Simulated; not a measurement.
# CeN2 at 3 levels of theory: results, times and hardware

The system is a crystal of composition CeN2. A run at the r²SCAN level (9 atoms, 6×6×6 k mesh) needed 98 s, on 4 threads of an Arm Neoverse V1. Every run below took under five minutes.

Cell: 9 atoms, space group Cm, edges of 6.405, 6.405 and 5.935 Å, angles of 115°, 115° and 43.6°, 16.59 Å³ per atom. Single points with forces, stress and populations, computed with an electronic-structure code. Settings: a 6×6×6 k mesh; no spin polarisation. Each one ran with 4 threads of an Arm Neoverse V1.

| Method | Basis | Gap (eV) | Pressure (GPa) | Largest force (eV/Å) | Wall time | Notes |
| --- | --- | --- | --- | --- | --- | --- |
| LDA | PAW, 420 eV | 0.38 | −7.2 | 0.704 | 29 s |  |
| PBEsol | PAW, 420 eV | 0.39 | −4.4 | 0.231 | 28 s |  |
| r²SCAN | PAW, 500 eV | 0.51 | −1.8 | 0.509 | 98 s | also fields on a grid |

No ratio to LDA is drawn for r²SCAN, since the runs differ in settings.

The r²SCAN run was launched with `dft run input.yaml --threads 4 --pin off --max-ram 8192MiB --backend cpu --events-out ev --progress --plain --runs-dir out`.

Times are wall-clock times, each measured once on a shared host, where other jobs can slow it. The times of the program are those of a development build of December 2026. Gaps are read on the k mesh, which can miss the band edges. Results belong to these settings; their convergence is not shown here.
